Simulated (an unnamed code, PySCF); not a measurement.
# The cost of calculations on C4H9FSi2

C4H9FSi2 (SMILES CC#C[SiH](F)C[SiH3]) has 16 atoms, and is taken here as neutral and with spin multiplicity 1. A run at the CCSD(T)/def2-SVP level (151 basis functions) finished in 27 s in the unnamed code, on 4 threads of an Arm Neoverse V2.

Neighbour distances include: Si–F 1.64 Å, Si–C 1.82 to 1.90 Å, C–C 1.23 to 1.45 Å, Si–H 1.50 to 1.51 Å. Single points, computed with the unnamed code. Each run used 4 threads of an Arm Neoverse V2.

| Method | Basis | Energy (hartree) | Correlation energy (hartree) | Wall time | Notes |
| --- | --- | --- | --- | --- | --- |
| MP2 | def2-TZVPP (365 functions) | −835.32693 | −1.14538 | 8.4 s | 15 frozen orbitals |
| CCSD(T) | def2-SVP (151 functions) | −834.68774 | −1.01623 | 27 s | 15 frozen orbitals |

No ratio is drawn from the two times, since the runs differ in settings.

Another geometry was used too. Neighbour distances include: Si–F 1.62 Å, Si–C 1.84 to 1.90 Å, C–C 1.21 to 1.44 Å, Si–H 1.46 to 1.47 Å. NMR calculation with field gradients, run with PySCF 2.14.0 (with in-house routines). Settings: pcSseg-1 (178 functions); density fitting; PBE0. Result: mean C shielding 136.5 ppm, mean H shielding 29.09 ppm, HOMO–LUMO gap 7.63 eV.

Neighbour distances include: Si–F 1.62 Å, Si–C 1.84 to 1.90 Å, C–C 1.21 to 1.44 Å, Si–H 1.46 to 1.47 Å. Single point, computed with the unnamed code. Settings: def2-SVP (151 functions); no search from other starts. r²SCAN-D4 took 1.7 s on 4 threads of an Arm Neoverse V2. Result: energy −836.11979 hartree.

The CCSD(T)/def2-SVP run was launched with `dft run input.yaml --threads 4 --pin off --max-ram 7830MiB --events-out events.jsonl --progress --plain --runs-dir runs`.

Each time is the wall time of a single run on a shared host, where other jobs can slow it. The times of the unnamed code are those of a development build of December 2026. Unless noted, its times include a search for a lower state from other starts. Results belong to these settings; their convergence is not shown here.
